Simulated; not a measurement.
How long does CCSDTQ take for CH2Ga?

CH2Ga has 4 atoms, and is taken here with a charge of +1 and with spin multiplicity 5, which need not be its ground state. A run at the CCSDTQ/cc-pVDZ level (51 basis functions) finished in 17 s, on one NVIDIA H100 GPU and 2 threads of an AMD EPYC 7R13 (Zen 3).

Neighbour distances: Ga–C 1.98 Å, C–H 1.09 Å. Single points, computed with an electronic-structure code. Settings: unrestricted.

Method    Basis                    Energy (hartree)  Correlation energy (hartree)  Wall time  Hardware                                            Notes
PBE       cc-pVTZ (101 functions)  −1963.22723       –                             17 s       1 × NVIDIA H100 + 2 threads, AMD EPYC 7R13 (Zen 3)
r²SCAN    cc-pVTZ (101 functions)  −1963.55445       –                             10 s       1 × NVIDIA H100 + 2 threads, AMD EPYC 7R13 (Zen 3)
HF        cc-pVTZ (101 functions)  −1961.82184       –                             3.7 s      1 thread, AMD EPYC 7R13 (Zen 3)
B3LYP     cc-pVTZ (101 functions)  −1963.62800       –                             10 s       1 × NVIDIA H100 + 2 threads, AMD EPYC 7R13 (Zen 3)
PBE0      cc-pVTZ (101 functions)  −1963.28391       –                             12 s       1 × NVIDIA H100 + 2 threads, AMD EPYC 7R13 (Zen 3)
ωB97M-V   cc-pVTZ (101 functions)  −1963.45031       –                             14 s       1 × NVIDIA H100 + 2 threads, AMD EPYC 7R13 (Zen 3)
B2PLYP    cc-pVTZ (101 functions)  −1963.13437       –                             11 s       1 × NVIDIA H100 + 2 threads, AMD EPYC 7R13 (Zen 3)  15 frozen orbitals
RPA@PBE   cc-pVTZ (101 functions)  −1962.08768       −0.29528                      25 s       1 × NVIDIA H100 + 2 threads, AMD EPYC 7R13 (Zen 3)  15 frozen orbitals
CCSD(T)   cc-pVTZ (101 functions)  −1961.97743       −0.15556                      11 s       1 × NVIDIA H100 + 2 threads, AMD EPYC 7R13 (Zen 3)  15 frozen orbitals
CCSDT(Q)  cc-pVTZ (101 functions)  −1961.97818       −0.15632                      21 s       1 × NVIDIA H100 + 2 threads, AMD EPYC 7R13 (Zen 3)  15 frozen orbitals
CCSDTQ    cc-pVDZ (51 functions)   −1961.86488       −0.12986                      17 s       1 × NVIDIA H100 + 2 threads, AMD EPYC 7R13 (Zen 3)  15 frozen orbitals

No ratio to PBE/cc-pVTZ is drawn for the higher levels, because of different settings or searches for a lower state. CCSDT(Q)/cc-pVTZ lies 0.75 millihartree below CCSD(T)/cc-pVTZ.

The CCSDTQ/cc-pVDZ run was launched with:
    dft run in.yaml --threads 2 --pin off --events-out ev --progress --plain --max-ram 24576MiB --backend cuda --devices 0, --max-vram 18GiB

Times are wall-clock times, each measured once on a shared host, where other jobs can slow it. Other jobs may have used the GPU too. The times of the program are those of a development build of December 2026. Unless noted, its times include a search for a lower state from other starts. The results hold for the settings shown, and need not be converged.
